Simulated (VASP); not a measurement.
# Timings for Na8Br4Cl4: PBEsol, HSE06 and more

The system is an interface cell of composition Na8Br4Cl4. A run at the HSE06 level (16 atoms, 4×4×1 k mesh) finished in 19 min in VASP, on one NVIDIA H100 GPU and 4 MPI ranks on an AMD EPYC 7R13 (Zen 3).

Cell: 16 atoms, edges of 4.191, 4.191 and 22.807 Å, angles of 90°. Single points with forces and stress, run with VASP 6.6.1. Settings: no spin polarisation.

| Method | Basis | k mesh | Gap (eV) | Largest force (eV/Å) | Wall time | Hardware | Notes |
| --- | --- | --- | --- | --- | --- | --- | --- |
| PBEsol | PAW (Br, Cl, Na_pv), 400 eV | 6×6×1 | 4.15 | 0.011 | 3.1 min | 1 MPI rank, Intel Xeon |  |
| r²SCAN | PAW (Br, Cl, Na_pv), 440 eV | 4×4×1 | 5.08 | 0.027 | 7.7 min | 1 MPI rank, Intel Xeon |  |
| HSE06 | PAW (Br, Cl, Na_pv), 400 eV | 4×4×1 | 5.52 | 0.008 | 19 min | 1 × NVIDIA H100 + 4 MPI ranks, AMD EPYC 7R13 (Zen 3) | PRECFOCK = Fast |

No ratio to PBEsol is drawn for r²SCAN or HSE06, since the runs differ in hardware or settings. The times of r²SCAN and HSE06 include a first step with PBE, which took 2.1 min and 34 s. A busy host probably lengthened the run of HSE06.

Each step of the HSE06 run was launched with `mpirun -np 4 vasp_std > vasp.out`.

Each time is the wall time of a single run on a host shared with other jobs, which makes it rough. Other jobs may have used the GPU too. Gaps lie between the cell's highest filled and lowest empty level on the k mesh. The results hold for the settings shown, and need not be converged.
